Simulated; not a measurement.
# How long does RPA@PBE take for Pt2H4?

Pt2H4 has 6 atoms, and is taken here as neutral and with spin multiplicity 5, which need not be its ground state. A run at the RPA@PBE/def2-TZVP level (104 basis functions) finished in 2.2 s, on 4 threads of an Arm Neoverse V2, building on an earlier run.

Neighbour distances: Pt–Pt 2.52 Å, Pt–H 1.62 to 1.63 Å. Single points, computed with an electronic-structure code. Settings: def2-TZVP (104 functions); unrestricted; core potential; started from an earlier run. Hardware for each run: 4 threads of an Arm Neoverse V2.

| Method | Energy (hartree) | Correlation energy (hartree) | Wall time | Notes |
| --- | --- | --- | --- | --- |
| PBE-D4 | −241.06735 | – | 1.2 s | no search from other starts |
| revPBE-D4 | −241.16881 | – | 1.2 s | no search from other starts |
| r²SCAN-D4 | −241.08528 | – | 2.9 s | no search from other starts |
| HF | −239.00627 | – | 1.2 s | no search from other starts |
| BHLYP-D4 | −240.63805 | – | 4.4 s | no search from other starts |
| PBE0-D4 | −240.93874 | – | 3.4 s |  |
| ωB97M-V | −240.72699 | – | 19 s | no search from other starts |
| RPA@PBE | −240.22181 | −1.29787 | 2.2 s | no frozen orbitals; no search from other starts |

No ratio to PBE-D4 is drawn for the higher levels, because of different settings or a start from an earlier run.

The RPA@PBE run was launched with `dft run in.yaml --threads 4 --pin off --events-out ev --progress --plain --max-ram 3916MiB`.

Times are wall-clock times, each measured once on a shared host, where other jobs can slow it. The times of the program are those of a development build of December 2026. Unless noted, its times include a search for a lower state from other starts. Results belong to these settings; their convergence is not shown here.
